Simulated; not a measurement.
# Timings for SnH4S3: r²SCAN and PBE0

SnH4S3 (SMILES [SH][SnH]([SH])[SH]) has 8 atoms, and is taken here as neutral and with spin multiplicity 3, which need not be its ground state. A run at the PBE0/def2-TZVPD level (230 basis functions) took 1.8 min, on 2 threads of an Arm Neoverse V2. Every run below took under five minutes.

Neighbour distances: Sn–S 2.41 to 2.42 Å, Sn–H 1.71 Å, S–H 1.35 Å. Single point, run with an electronic-structure code. Settings: def2-TZVPD (230 functions); unrestricted; core potential. PBE0 took 1.8 min on 2 threads of an Arm Neoverse V2. Result: energy −1410.83267 hartree.

Another geometry was used too. Neighbour distances: Sn–S 2.43 to 2.44 Å, Sn–H 1.75 Å, S–H 1.33 Å. Single point, run with an electronic-structure code. Settings: def2-SVP (100 functions); unrestricted; no search from other starts; core potential. r²SCAN-D4 took 4.5 s on 2 threads of an Arm Neoverse V2. Result: energy −1410.83303 hartree.

The PBE0/def2-TZVPD run was launched with `dft run input.yaml --threads 2 --pin off --max-ram 5220MiB --events-out events.jsonl --progress --plain --runs-dir runs`.

Each time is the wall time of a single run on a host shared with other jobs, which makes it rough. The times of the program are those of a development build of December 2026. Unless noted, its times include a search for a lower state from other starts. Results belong to these settings; their convergence is not shown here.
